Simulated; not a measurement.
# The cost of calculations on NH2SO2F

NH2SO2F (SMILES F.O=[S+]N[O-]) has 7 atoms, and is taken here as neutral and with spin multiplicity 1. A run at the r²SCAN-D4/def2-SVP level (84 basis functions) finished in 2.3 s, on 1 thread of an Arm Neoverse V1. Every run below took under ten seconds.

Neighbour distances include: S–O 1.43 Å, N–S 1.62 Å, N–O 1.27 Å, F–H 0.96 Å. No bond of normal length joins HF and NHSO2, which come within 1.56 Å. Single points, run with an electronic-structure code. Hardware for each run: 1 thread of an Arm Neoverse V1.
- r²SCAN-D4 (def2-SVP, 84 functions; no search from other starts): 2.3 s; energy −703.77981 hartree
- HF (STO-3G, 31 functions): 0.20 s; energy −693.45838 hartree

No ratio is drawn from the two times, since the runs differ in settings.

The r²SCAN-D4/def2-SVP run was launched with `dft run input.yaml --threads 1 --pin off --max-ram 2610MiB --events-out events.jsonl --progress --plain --runs-dir runs`.

Each time is the wall time of a single run on a host shared with other jobs, which makes it rough. The times of the program are those of a development build of December 2026. Unless noted, its times include a search for a lower state from other starts. The results hold for the settings shown, and need not be converged.
